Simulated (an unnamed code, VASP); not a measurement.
# Timings for TiCu2P2: r²SCAN

The system is a crystal of composition TiCu2P2. A relaxation of cell and atoms at the r²SCAN+rVV10 level (10 atoms, 6×6×6 k mesh) needed 2.1 min in the unnamed code, on 4 threads of an Arm Neoverse V2.

Starting cell: 10 atoms, space group I4_1/amd, edges of 6.895 Å, angles of 138.9°, 138.9° and 59.5°, 14.01 Å³ per atom. Relaxation of cell and atoms, run with the unnamed code. Further output: fields on a grid. Settings: plane waves to 500 eV with PAW; a 6×6×6 k mesh; no spin polarisation. r²SCAN+rVV10 took 2.1 min on 4 threads of an Arm Neoverse V2. Result: relaxed volume 14.41 Å³/atom, no gap.

The cell is the same as at the start above. Single point with forces and stress, computed with VASP 6.6.1. Settings: plane waves to 600 eV with PAW (Cu, P, Ti_sv); a 4×4×4 k mesh; no spin polarisation; PBEsol. Result: no gap, pressure 0.3 GPa, largest force 0.023 eV/Å.

The r²SCAN+rVV10 run was launched with `dft run input.yaml --threads 4 --pin off --max-ram 4608MiB --backend cpu --events-out ev --progress --plain --runs-dir out`.

Times are wall-clock times, each measured once on a host shared with other jobs, which makes it rough. The times of the unnamed code are those of a development build of December 2026. The 4×4×4 mesh is coarse, and a denser one would cost more. Results belong to these settings; their convergence is not shown here.
